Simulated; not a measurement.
The cost of calculations on Re4Si7

The system is a periodic cell of composition Re4Si7. A relaxation of cell and atoms at the r²SCAN level (22 atoms, 10×10×4 k mesh) finished in 14 min, on 8 threads of an Arm Neoverse V1.

Starting cell: 22 atoms, space group Cm, edges of 11.756, 11.756 and 8.344 Å, angles of 92.8°, 92.8° and 15.4°, 13.94 Å³ per atom. Relaxations of cell and atoms, run with an electronic-structure code. Settings: a 10×10×4 k mesh; no spin polarisation.

Method  Basis        Relaxed volume (Å³/atom)  Gap (eV)  Wall time  Hardware
PBE     PAW, 420 eV  13.91                     none      6.6 min    8 threads, Intel Xeon at 2.7 GHz
r²SCAN  PAW, 500 eV  13.68                     none      14 min     8 threads, Arm Neoverse V1

No cost ratio is given, since the runs differ in hardware and settings.

The r²SCAN run was launched with:
    dft run input.yaml --threads 8 --pin off --max-ram 20480MiB --backend cpu --events-out ev --progress --plain --runs-dir out

Times are wall-clock times, each measured once on a host shared with other jobs, which makes it rough. The times of the program are those of a development build of December 2026. Results belong to these settings; their convergence is not shown here.
